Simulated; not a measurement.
# Timings for BSiHO: PBE, CCSD(T) and more

BSiHO has 4 atoms, and is taken here as neutral and with spin multiplicity 5, which need not be its ground state. A run at the CCSD(T)/def2-QZVPP level (214 basis functions) finished in 45 s, on 4 threads of an Arm Neoverse V2. Every run below took under five minutes.

Neighbour distances: Si–O 1.90 Å, B–Si 2.09 Å, B–O 1.28 Å, B–H 1.18 Å. Single points, computed with an electronic-structure code. Settings: unrestricted.

| Method | Basis | Energy (hartree) | Correlation energy (hartree) | Dipole (D) | Wall time | Hardware | Notes |
| --- | --- | --- | --- | --- | --- | --- | --- |
| PBE | cc-pVDZ (51 functions) | −389.66481 | – | – | 3.3 s | 1 thread, Arm Neoverse V2 |  |
| revPBE | cc-pVDZ (51 functions) | −389.84727 | – | – | 3.2 s | 1 thread, Arm Neoverse V2 |  |
| r²SCAN | cc-pVDZ (51 functions) | −389.86213 | – | 1.38 | 7.5 s | 1 thread, Arm Neoverse V2 | also forces |
| HF | cc-pVDZ (51 functions) | −388.88215 | – | – | 0.63 s | 1 thread, Arm Neoverse V2 |  |
| B3LYP | cc-pVDZ (51 functions) | −389.94231 | – | – | 3.3 s | 1 thread, Arm Neoverse V2 |  |
| PBE0 | cc-pVDZ (51 functions) | −389.69598 | – | 1.46 | 3.7 s | 1 thread, Arm Neoverse V2 | also forces |
| r²SCANh | cc-pVDZ (51 functions) | −389.85485 | – | – | 8.5 s | 1 thread, Arm Neoverse V2 |  |
| B2PLYP | cc-pVDZ (51 functions) | −389.70677 | – | – | 6.0 s | 1 thread, Arm Neoverse V2 | 7 frozen orbitals |
| MP2 | cc-pVDZ (51 functions) | −389.17214 | −0.28999 | – | 1.2 s | 1 thread, Arm Neoverse V2 | 7 frozen orbitals |
| RPA@PBE | cc-pVDZ (51 functions) | −389.34801 | −0.49752 | – | 5.5 s | 1 thread, Arm Neoverse V2 | 7 frozen orbitals |
| CCSD(T) | cc-pVDZ (51 functions) | −389.20469 | −0.32254 | – | 2.2 s | 1 thread, Arm Neoverse V2 | 7 frozen orbitals |
| CCSD(T) | def2-TZVPP (118 functions) | −389.33129 | −0.40007 | – | 19 s | 1 × NVIDIA H100 + 2 threads, AMD EPYC 7R13 (Zen 3) | 7 frozen orbitals |
| CCSD(T) | def2-QZVPP (214 functions) | −389.37184 | −0.42653 | – | 45 s | 4 threads, Arm Neoverse V2 | 7 frozen orbitals |
| CCSDT | STO-3G (20 functions) | −384.25776 | −0.12337 | – | 5.0 s | 1 thread, Arm Neoverse V2 | no frozen orbitals |
| CCSDT(Q) | cc-pVDZ (51 functions) | −389.20685 | −0.32470 | – | 65 s | 1 thread, Arm Neoverse V2 | 7 frozen orbitals |

No ratio to PBE/cc-pVDZ is drawn for the higher levels, because of different hardware or settings or searches for a lower state. CCSDT(Q)/cc-pVDZ lies 2.16 millihartree below CCSD(T)/cc-pVDZ.

The CCSD(T)/def2-QZVPP run was launched with `dft run in.yaml --threads 4 --pin off --events-out ev --progress --plain --max-ram 9574MiB`.

Times are wall-clock times, each measured once on a host shared with other jobs, which makes it rough. Other jobs may have used the GPU too. The times of the program are those of a development build of December 2026. Unless noted, its times include a search for a lower state from other starts. Results belong to these settings; their convergence is not shown here.
